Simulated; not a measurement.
# The cost of calculations on CH3AlN

CH3AlN has 6 atoms, and is taken here as neutral and with spin multiplicity 2. A geometry optimisation at the PBE0-D4/def2-TZVP level (117 basis functions) finished in 77 s, on 2 threads of an Arm Neoverse V2.

Neighbour distances at the start include: Al–N 2.00 Å, C–N 1.29 Å, Al–H 1.65 Å, N–H 1.04 Å. Geometry optimisation, run with an electronic-structure code. Settings: def2-TZVP (117 functions); unrestricted. PBE0-D4 took 77 s on 2 threads of an Arm Neoverse V2. Result: energy −336.79864 hartree, dipole 2.07 D.

Neighbour distances at the start include: Al–N 2.01 Å, C–N 1.27 Å, Al–H 1.61 Å, N–H 1.02 Å. Geometry optimisation, run with an electronic-structure code. Settings: def2-SVP (61 functions); unrestricted. PBE-D4 took 15 s on 2 threads of an Arm Neoverse V2. Result: energy −336.57039 hartree, dipole 0.78 D.

The PBE0-D4/def2-TZVP run was launched with `dft run in.yaml --threads 2 --pin off --events-out ev --progress --plain --max-ram 4352MiB`.

Times are wall-clock times, each measured once on a host shared with other jobs, which makes it rough. The times of the program are those of a development build of December 2026. Unless noted, its times include a search for a lower state from other starts. The results hold for the settings shown, and need not be converged.
